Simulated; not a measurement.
# How long does RPA@PBE take for K17?

K17 has 17 atoms, and is taken here as neutral and with spin multiplicity 2. A run at the RPA@PBE/def2-SVP level (408 basis functions) needed 34 s, on one NVIDIA H100 GPU and 2 threads of an AMD EPYC 7R13 (Zen 3), building on an earlier run. Every run below took under a minute.

Neighbour distances: K–K 4.34 to 4.86 Å. Single points, run with an electronic-structure code. Settings: unrestricted; no search from other starts; started from an earlier run. Hardware for each run: one NVIDIA H100 GPU and 2 threads of an AMD EPYC 7R13 (Zen 3).
- PBE (def2-TZVP, 561 functions; density fitting; also forces): 33 s; energy −10195.13444 hartree, dipole 0.09 D
- revPBE (def2-TZVP, 561 functions; density fitting): 16 s; energy −10197.08850 hartree
- r²SCAN (def2-TZVP, 561 functions; density fitting): 46 s; energy −10198.15872 hartree
- PBE0 (def2-TZVP, 561 functions; density fitting): 17 s; energy −10195.92410 hartree
- MP2 (def2-SVP, 408 functions; 85 frozen orbitals): 34 s; energy −10185.38140 hartree, correlation energy −0.99578 hartree
- RPA@PBE (def2-SVP, 408 functions; 85 frozen orbitals): 34 s; energy −10186.14441 hartree, correlation energy −1.83037 hartree

No ratio to PBE/def2-TZVP is drawn for the higher levels, since the runs differ in settings. ⟨S²⟩ of the unrestricted determinant reaches 5.44, against 0.75 for a pure spin state.

The RPA@PBE/def2-SVP run was launched with `dft run in.yaml --threads 2 --pin off --events-out ev --progress --plain --max-ram 22528MiB --backend cuda --devices 0, --max-vram 18GiB`.

Times are wall-clock times, each measured once on a host shared with other jobs, which makes it rough. Other jobs may have used the GPU too. The times of the program are those of a development build of December 2026. The results hold for the settings shown, and need not be converged.
